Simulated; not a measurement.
# CH3SSi: results and run times by method

CH3SSi has 6 atoms, and is taken here with a charge of −1 and with spin multiplicity 1. A run at the CCSD(T)/def2-TZVPPD level (187 basis functions) needed 34 s, on 2 threads of an Arm Neoverse V2. Every run below took under a minute.

Neighbour distances: C–S 1.66 Å, Si–C 1.74 Å, S–H 1.40 Å, Si–H 1.50 to 1.52 Å. Single points, run with an electronic-structure code. Settings: def2-TZVPPD (187 functions). Each one ran with 2 threads of an Arm Neoverse V2.

| Method | Energy (hartree) | Correlation energy (hartree) | HOMO–LUMO gap (eV) | Wall time | Notes |
| --- | --- | --- | --- | --- | --- |
| PBE-D4 | −727.20333 | – | – | 2.0 s |  |
| r²SCAN-D4 | −727.48956 | – | – | 4.2 s |  |
| B3LYP-D4 | −727.61765 | – | – | 3.0 s |  |
| PBE0-D4 | −727.25601 | – | 3.73 | 2.6 s |  |
| ωB97M-V | −727.49367 | – | – | 10 s |  |
| CCSD(T) | −726.55350 | −0.54648 | – | 34 s | 11 frozen orbitals |

At the same numerical settings on the same kind of machine, r²SCAN-D4 took about 2.0 times as long as PBE-D4, ωB97M-V about 4.9 times and CCSD(T) about 16 times.

The CCSD(T) run was launched with `dft run in.yaml --threads 2 --pin off --events-out ev --progress --plain --max-ram 4352MiB`.

Times are wall-clock times, each measured once on a host shared with other jobs, which makes it rough. The program was a development build of December 2026, and later builds may differ in speed. Unless noted, its times include a search for a lower state from other starts. The results hold for the settings shown, and need not be converged.
